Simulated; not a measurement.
# Timings for C3H7FO3Se: r²SCAN, CCSD(T) and more

C3H7FO3Se (SMILES C[Se](=O)(=O)COCF) has 15 atoms, and is taken here as neutral and with spin multiplicity 1. A run at the CCSD(T)/def2-SVP level (165 basis functions) finished in 2.2 min, on 4 threads of an Arm Neoverse V1. Every run below took under five minutes.

Neighbour distances include: Se–O 1.61 Å, C–Se 1.92 to 1.97 Å, C–F 1.36 Å, C–O 1.38 Å. Single points, run with an electronic-structure code. Hardware for each run: 4 threads of an Arm Neoverse V1.

| Method | Basis | Energy (hartree) | Correlation energy (hartree) | Wall time | Notes |
| --- | --- | --- | --- | --- | --- |
| MP2 | def2-TZVPP (363 functions) | −2843.36808 | −1.77091 | 18 s | 16 frozen orbitals |
| CCSD(T) | def2-SVP (165 functions) | −2842.22476 | −1.49450 | 2.2 min | 16 frozen orbitals |

No ratio is drawn from the two times, since the runs differ in settings.

Another geometry was used too. Neighbour distances include: Se–O 1.58 Å, C–Se 1.94 to 2.00 Å, C–F 1.37 Å, C–O 1.38 Å. Single point, computed with an electronic-structure code. Settings: def2-SVP (165 functions); no search from other starts. r²SCAN-D4 took 3.3 s on 4 threads of an Arm Neoverse V1. Result: energy −2844.60077 hartree.

The CCSD(T)/def2-SVP run was launched with `dft run input.yaml --threads 4 --pin off --max-ram 7830MiB --events-out events.jsonl --progress --plain --runs-dir runs`.

Times are wall-clock times, each measured once on a shared host, where other jobs can slow it. The times of the program are those of a development build of December 2026. Unless noted, its times include a search for a lower state from other starts. The results hold for the settings shown, and need not be converged.
